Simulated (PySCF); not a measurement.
Timings for C2H3F3GeS: KT3, B3LYP and more

C2H3F3GeS (SMILES FC(F)=[C](F)[GeH2][SH]) has 10 atoms, and is taken here as neutral and with spin multiplicity 1. An NMR calculation at the B3LYP/pcSseg-1 level (165 basis functions) took 17 s in PySCF, on 1 thread of an Arm Neoverse V2. Every run below took under a minute.

Neighbour distances include: Ge–S 2.23 Å, Ge–C 1.95 Å, C–F 1.30 to 1.34 Å, C–C 1.34 Å. NMR calculations, run with PySCF 2.14.0 (with in-house routines). Settings: pcSseg-1 (165 functions); density fitting. Hardware for each run: 1 thread of an Arm Neoverse V2.

Method  Mean C shielding (ppm)  Mean H shielding (ppm)  HOMO–LUMO gap (eV)  Wall time
KT3     38.3                    27.91                   4.69                21 s
OPBE    40.4                    27.66                   4.73                22 s
B3LYP   23.6                    27.88                   6.29                17 s
B97-2   33.2                    27.83                   6.47                18 s
PBE0    31.5                    27.67                   6.76                18 s

On like hardware and at like settings, PBE0 took about 0.82 times as long as KT3. A ratio under one can come from fewer iterations or a quieter host.

Each time is the wall time of a single run on a shared host, where other jobs can slow it. Results belong to these settings; their convergence is not shown here.
